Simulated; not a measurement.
What r²SCAN and CCSD(T) cost for CH5ClInSi

CH5ClInSi (SMILES [SiH3][CH2][In][Cl]) has 9 atoms, and is taken here as neutral and with spin multiplicity 2. A run at the CCSD(T)/def2-SVP level (101 basis functions) finished in 30 s, on 2 threads of an Arm Neoverse V2. Every run below took under a minute.

Neighbour distances include: In–Cl 2.40 Å, In–C 2.24 Å, Si–C 1.87 Å, Si–H 1.50 Å. Single points, computed with an electronic-structure code. Settings: unrestricted; core potential. Hardware for each run: 2 threads of an Arm Neoverse V2.

Method   Basis                       Energy (hartree)  Correlation energy (hartree)  Wall time  Notes
MP2      def2-TZVPP (235 functions)  −979.26091        −0.75511                      10 s       15 frozen orbitals
CCSD(T)  def2-SVP (101 functions)    −978.70593        −0.51199                      30 s       15 frozen orbitals

No ratio is drawn from the two times, since the runs differ in settings.

Another geometry was used too. Neighbour distances include: In–Cl 2.41 Å, In–C 2.52 Å, Si–C 1.87 Å, Si–H 1.47 Å. Single point, run with an electronic-structure code. Settings: def2-SVP (101 functions); unrestricted; no search from other starts; core potential. r²SCAN-D4 took 4.5 s on 2 threads of an Arm Neoverse V2. Result: energy −980.68504 hartree.

The CCSD(T)/def2-SVP run was launched with:
    dft run input.yaml --threads 2 --pin off --max-ram 4350MiB --events-out events.jsonl --progress --plain --runs-dir runs

Each time is the wall time of a single run on a shared host, where other jobs can slow it. The program was a development build of December 2026, and later builds may differ in speed. Unless noted, its times include a search for a lower state from other starts. Results belong to these settings; their convergence is not shown here.
